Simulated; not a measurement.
# Timings for C2HMg: PBE, MP2 and more

C2HMg (SMILES C#[C][Mg]) has 4 atoms, and is taken here as neutral and with spin multiplicity 2. A geometry optimisation at the MP2/def2-TZVPP level (108 basis functions) needed 20 s, on 2 threads of an Intel Xeon Platinum 8259CL (Cascade Lake). Every run below took under a minute.

Neighbour distances at the start: Mg–C 2.04 Å, C–C 1.22 Å, C–H 1.07 Å. Geometry optimisations, computed with an electronic-structure code. Settings: def2-TZVPP (108 functions); unrestricted.

| Method | Energy (hartree) | Correlation energy (hartree) | Dipole (D) | Wall time | Hardware | Notes |
| --- | --- | --- | --- | --- | --- | --- |
| PBE-D4 | −276.59998 | – | 1.50 | 17 s | 2 threads, Arm Neoverse N1 |  |
| r²SCAN-D4 | −276.75048 | – | 1.55 | 38 s | 2 threads, Arm Neoverse N1 |  |
| B3LYP-D4 | −276.85364 | – | 1.68 | 24 s | 2 threads, Arm Neoverse N1 |  |
| B2PLYP | −276.69564 | – | – | 54 s | 2 threads, Arm Neoverse N1 | 3 frozen orbitals |
| MP2 | −276.36149 | −0.47715 | – | 20 s | 2 threads, Intel Xeon Platinum 8259CL (Cascade Lake) | 3 frozen orbitals |

No ratio to PBE-D4 is drawn for the higher levels, because of different hardware or settings or possibly different numbers of steps.

The MP2 run was launched with `dft run input.yaml --threads 2 --pin off --max-ram 5120MiB --backend cpu --events-out ev --progress --plain --runs-dir out`.

Each time is the wall time of a single run on a host shared with other jobs, which makes it rough. The program was a development build of December 2026, and later builds may differ in speed. Unless noted, its times include a search for a lower state from other starts. Results belong to these settings; their convergence is not shown here.
